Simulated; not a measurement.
# The cost of calculations on MnF2

MnF2 has 3 atoms, and is taken here with a charge of +1 and with spin multiplicity 7, which need not be its ground state. A run at the PBE0-D4/def2-TZVP level (107 basis functions) finished in 4.3 s, on 4 threads of an Arm Neoverse V2. Every run below took under ten seconds.

Neighbour distances: Mn–F 1.79 Å. Single points, computed with an electronic-structure code. Settings: def2-TZVP (107 functions); unrestricted; no search from other starts. Each one ran with 4 threads of an Arm Neoverse V2.
- PBE-D4 (started from an earlier run): 2.7 s; energy −1349.99801 hartree
- r²SCAN-D4 (started from an earlier run): 4.2 s; energy −1350.32394 hartree
- PBE0-D4: 4.3 s; energy −1350.00519 hartree

No ratio to PBE-D4 is drawn for r²SCAN-D4 or PBE0-D4, because of different settings or a start from an earlier run.

The PBE0-D4 run was launched with `dft run in.yaml --threads 4 --pin off --events-out ev --progress --plain --max-ram 3916MiB`.

Times are wall-clock times, each measured once on a shared host, where other jobs can slow it. The program was a development build of December 2026, and later builds may differ in speed. Results belong to these settings; their convergence is not shown here.
